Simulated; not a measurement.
# C4H14BN3 at 8 levels of theory: results, times and hardware

C4H14BN3 has 22 atoms, and is taken here as neutral and with spin multiplicity 1. A run at the CCSD(T)/def2-TZVPP level needed 33 s, on one NVIDIA H100 GPU and 5 threads of an AMD EPYC 7R13 (Zen 3). Every run below took under a minute.

Neighbour distances: C–N 1.44 Å, B–N 1.43 to 1.44 Å, N–H 1.01 Å, C–H 1.10 to 1.11 Å. Single points, run with an electronic-structure code. Settings: def2-TZVPP. Hardware for each run: one NVIDIA H100 GPU and 5 threads of an AMD EPYC 7R13 (Zen 3).

| Method | Energy (hartree) | Dipole (D) | Wall time | Notes |
| --- | --- | --- | --- | --- |
| PBE-D4 | −349.73327 | 0.69 | 26 s | also forces |
| r²SCAN-D4 | −349.98046 | 0.69 | 22 s | also forces |
| B3LYP-D4 | −350.23313 | 0.67 | 13 s | also forces |
| PBE0-D4 | −349.77836 | 0.67 | 14 s | also forces |
| ωB97M-V | −350.01744 | 0.67 | 15 s | also forces |
| B2PLYP | −349.87513 | – | 17 s |  |
| MP2 | −349.32058 | – | 27 s |  |
| CCSD(T) | −349.44956 | – | 33 s |  |

No ratio to PBE-D4 is drawn for the higher levels, because of different settings or a GPU on a shared host. A busy host probably lengthened the runs of ωB97M-V and MP2.

Times are wall-clock times, each measured once on a host shared with other jobs, which makes it rough. Other jobs may have used the GPU too. The program was a development build of December 2026, and later builds may differ in speed. Unless noted, its times include a search for a lower state from other starts. The results hold for the settings shown, and need not be converged.
